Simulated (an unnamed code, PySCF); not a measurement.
Timings for C3H14BNSi: r²SCAN and more

C3H14BNSi (SMILES [BH3-][NH2+]CCC[SiH3]) has 20 atoms, and is taken here as neutral and with spin multiplicity 1.

Neighbour distances include: Si–C 1.91 Å, C–N 1.46 Å, C–C 1.53 Å, B–N 1.64 Å. Single points, run with the unnamed code. Hardware for each run: 4 threads of an Arm Neoverse V1.

Method     Basis                     Energy (hartree)  Wall time  Notes
r²SCAN-D4  def2-SVP (158 functions)  −491.43448        2.2 s      no search from other starts
HF         STO-3G (48 functions)     −484.11568        0.20 s

No ratio is drawn from the two times, since the runs differ in settings.

Another geometry was used too. Neighbour distances include: Si–C 1.91 Å, C–N 1.46 Å, B–N 1.65 Å, C–C 1.53 Å. NMR calculation with field gradients and fields on a grid, computed with PySCF 2.14.0 (with in-house routines). Settings: pcSseg-1 (179 functions); density fitting; PBE0. Result: mean C shielding 154.4 ppm, mean H shielding 29.39 ppm, HOMO–LUMO gap 8.07 eV.

The r²SCAN-D4/def2-SVP run was launched with:
    dft run input.yaml --threads 4 --pin off --max-ram 7830MiB --events-out events.jsonl --progress --plain --runs-dir runs

Times are wall-clock times, each measured once on a shared host, where other jobs can slow it. The unnamed code was a development build of December 2026, and later builds may differ in speed. Unless noted, its times include a search for a lower state from other starts. The results hold for the settings shown, and need not be converged.
